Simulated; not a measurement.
# Timings for VSi95C96: r²SCAN and HSE06

The system is a supercell of composition VSi95C96 with a charge of −2 per cell. A run at the HSE06 level (192 atoms, 1×1×1 shifted k mesh) took 3.0 min, on one NVIDIA H100 GPU and 11 threads of an AMD EPYC 7R13 (Zen 3). Every run below took under five minutes.

Cell: 192 atoms, edges of 12.312, 15.994 and 10.076 Å, angles of 90°, 10.33 Å³ per atom. Single points with forces, populations and analysis of states, run with an electronic-structure code. Settings: a 1×1×1 shifted k mesh; spin-polarised; symmetry off. Each run used one NVIDIA H100 GPU and 11 threads of an AMD EPYC 7R13 (Zen 3).
- r²SCAN (plane waves to 500 eV with PAW): 18 s; gap 0.15 eV, largest force 0.435 eV/Å, net moment 3.00 μB
- HSE06 (plane waves to 420 eV with PAW): 3.0 min; largest force 0.521 eV/Å

No cost ratio is given, since the runs differ in settings. At one k point in this cell, the results of HSE06 may be off.

The HSE06 run was launched with `dft run in.yaml --threads 11 --pin off --max-ram 112100MiB --runs-dir r --events-out ev --progress --plain --backend cuda --devices 0, --max-vram 75GiB`.

Times are wall-clock times, each measured once on a host shared with other jobs, which makes it rough. Other jobs may have used the GPU too. The times of the program are those of a development build of December 2026. With spin, its times can include a search for a lower state. Gaps lie between the cell's highest filled and lowest empty level on the k mesh. The results hold for the settings shown, and need not be converged.
